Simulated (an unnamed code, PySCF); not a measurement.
How long does CCSD(T) take for C3H7NO?

C3H7NO (SMILES CCNC=O) has 12 atoms, and is taken here as neutral and with spin multiplicity 1. A run at the CCSD(T)/def2-TZVPP level (253 basis functions) took 2.0 min in the unnamed code, on 4 threads of an Arm Neoverse V2.

Neighbour distances include: C–O 1.21 Å, C–N 1.35 to 1.45 Å, C–C 1.52 Å, N–H 1.01 Å. Single points, computed with the unnamed code. Hardware for each run: 4 threads of an Arm Neoverse V2.

Method        Basis                       Energy (hartree)  Correlation energy (hartree)  HOMO–LUMO gap (eV)  Dipole (D)  Wall time  Notes
LDA           def2-TZVPP (253 functions)  −246.52837        –                             5.25                –           0.95 s
revPBE-D4     def2-TZVPP (253 functions)  −248.57222        –                             5.37                –           1.4 s
B97M-V        def2-TZVPP (253 functions)  −248.58931        –                             6.15                –           6.5 s
r²SCAN-D4     def2-TZVPP (253 functions)  −248.48150        –                             5.94                3.86        3.2 s      also forces
CAM-B3LYP-D4  def2-TZVPP (253 functions)  −248.51165        –                             10.42               –           2.2 s
HSE06-D4      def2-TZVPP (253 functions)  −248.32430        –                             7.25                –           2.1 s
PBE0-D4       def2-TZVPP (253 functions)  −248.33812        –                             8.05                –           1.8 s
B2PLYP        def2-TZVPP (253 functions)  −248.41813        –                             –                   –           3.8 s      5 frozen orbitals
MP2           def2-QZVPP (495 functions)  −248.12817        −1.01368                      –                   –           17 s       5 frozen orbitals
RPA@PBE       def2-TZVPP (253 functions)  −248.57108        −1.52428                      –                   –           3.9 s      5 frozen orbitals
CCSD(T)       def2-TZVPP (253 functions)  −248.12307        −1.02026                      –                   –           2.0 min    5 frozen orbitals

On like hardware and at like settings, B2PLYP/def2-TZVPP took about 2.6 times as long as revPBE-D4/def2-TZVPP, RPA@PBE/def2-TZVPP about 2.7 times and CCSD(T)/def2-TZVPP about 82 times. No ratio to revPBE-D4/def2-TZVPP is drawn for r²SCAN-D4/def2-TZVPP or MP2/def2-QZVPP, since the runs differ in settings.

Neighbour distances include: C–O 1.21 Å, C–N 1.35 to 1.45 Å, C–C 1.52 Å, N–H 1.01 Å. NMR calculations, run with PySCF 2.14.0 (with in-house routines). Settings: pcSseg-2 (278 functions); density fitting. Each one ran with 1 thread of an Arm Neoverse V2.

Method   Mean C shielding (ppm)  Mean H shielding (ppm)  HOMO–LUMO gap (eV)
KT3      114.1                   28.31                   5.41
ωB97X-D  112.5                   28.36                   11.36

The CCSD(T)/def2-TZVPP run was launched with:
    dft run in.yaml --threads 4 --pin off --events-out ev --progress --plain --max-ram 10444MiB

Times are wall-clock times, each measured once on a shared host, where other jobs can slow it. The unnamed code was a development build of December 2026, and later builds may differ in speed. Unless noted, its times include a search for a lower state from other starts. The results hold for the settings shown, and need not be converged.
